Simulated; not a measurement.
# SbP at 10 levels of theory: results, times and hardware

SbP (SMILES [P]#[Sb]) has 2 atoms, and is taken here as neutral and with spin multiplicity 1. A run at the CCSD(T)/def2-QZVPP level (152 basis functions) needed 8.1 s, on 2 threads of an AMD EPYC 7R13 (Zen 3). Every run below took under ten seconds.

Neighbour distances: Sb–P 2.18 Å. Single points, run with an electronic-structure code. Settings: core potential. Each one ran with 2 threads of an AMD EPYC 7R13 (Zen 3).

| Method | Basis | Energy (hartree) | Correlation energy (hartree) | HOMO–LUMO gap (eV) | Dipole (D) | Wall time | Notes |
| --- | --- | --- | --- | --- | --- | --- | --- |
| LDA | def2-TZVPP (92 functions) | −579.99385 | – | 2.89 | – | 0.57 s |  |
| revPBE-D4 | def2-TZVPP (92 functions) | −581.60248 | – | 2.91 | – | 0.67 s |  |
| B97M-V | def2-TZVPP (92 functions) | −581.51598 | – | 3.15 | – | 2.3 s |  |
| r²SCAN-D4 | def2-TZVPP (92 functions) | −581.67650 | – | 3.18 | 1.52 | 2.1 s | also forces |
| BHLYP-D4 | def2-TZVPP (92 functions) | −581.53909 | – | 5.93 | – | 1.1 s |  |
| HSE06-D4 | def2-TZVPP (92 functions) | −581.47754 | – | 3.70 | – | 0.96 s |  |
| PBE0-D4 | def2-TZVPP (92 functions) | −581.48558 | – | 4.46 | – | 0.91 s |  |
| PBE-QIDH | def2-TZVPP (92 functions) | −581.19693 | – | – | – | 2.2 s | 9 frozen orbitals |
| RPA@PBE | def2-TZVPP (92 functions) | −580.65552 | −0.68679 | – | – | 1.2 s | 9 frozen orbitals |
| CCSD(T) | def2-TZVPP (92 functions) | −580.49833 | −0.50340 | – | – | 3.2 s | 9 frozen orbitals |
| CCSD(T) | def2-QZVPP (152 functions) | −580.73040 | −0.72441 | – | – | 8.1 s | 9 frozen orbitals |

No ratio to LDA/def2-TZVPP is drawn for the higher levels, because of different settings or a very short run. A busy host probably lengthened the run of PBE-QIDH/def2-TZVPP.

The CCSD(T)/def2-QZVPP run was launched with `dft run in.yaml --threads 2 --pin off --events-out ev --progress --plain --max-ram 20480MiB --backend cpu`.

Each time is the wall time of a single run on a shared host, where other jobs can slow it. The program was a development build of December 2026, and later builds may differ in speed. Unless noted, its times include a search for a lower state from other starts. The results hold for the settings shown, and need not be converged.
